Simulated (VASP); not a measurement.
# The cost of calculations on MoSi2

The system is a periodic cell of composition MoSi2. A run at the r²SCAN level (36 atoms, 3×3×2 k mesh) took 2.4 h in VASP, with 1 MPI rank on an Intel Xeon.

Cell: 36 atoms, space group I4/mmm, edges of 9.093, 9.093 and 13.640 Å, angles of 138.6°, 138.6° and 60°, 13.58 Å³ per atom. Single points with forces and stress, computed with VASP 6.6.1. Settings: no spin polarisation.
- PBE (plane waves to 520 eV with PAW (Mo_sv, Si); 2×2×2 mesh): 27 min with 1 MPI rank on an Intel Xeon Platinum 8375C (Ice Lake); no gap, pressure 0.2 GPa, largest force 0.009 eV/Å
- PBEsol (plane waves to 500 eV with PAW (Mo_sv, Si); 3×3×2 mesh; also fields on a grid): 34 min with 1 MPI rank on an AMD EPYC (Zen 5); no gap, pressure −4.7 GPa, largest force 0.010 eV/Å
- r²SCAN (plane waves to 550 eV with PAW (Mo_sv, Si); 3×3×2 mesh): 2.4 h with 1 MPI rank on an Intel Xeon; no gap, pressure −3.4 GPa, largest force 0.023 eV/Å

No ratio to PBE is drawn for r²SCAN, since the runs differ in hardware and settings. The time of r²SCAN includes a first step with PBE, which took 58 min.

Each step of the r²SCAN run was launched with `mpirun -np 1 vasp_std > vasp.out`.

Times are wall-clock times, each measured once on a host shared with other jobs, which makes it rough. The 2×2×2 and 3×3×2 meshes are coarse, and a denser one would cost more. The results hold for the settings shown, and need not be converged.
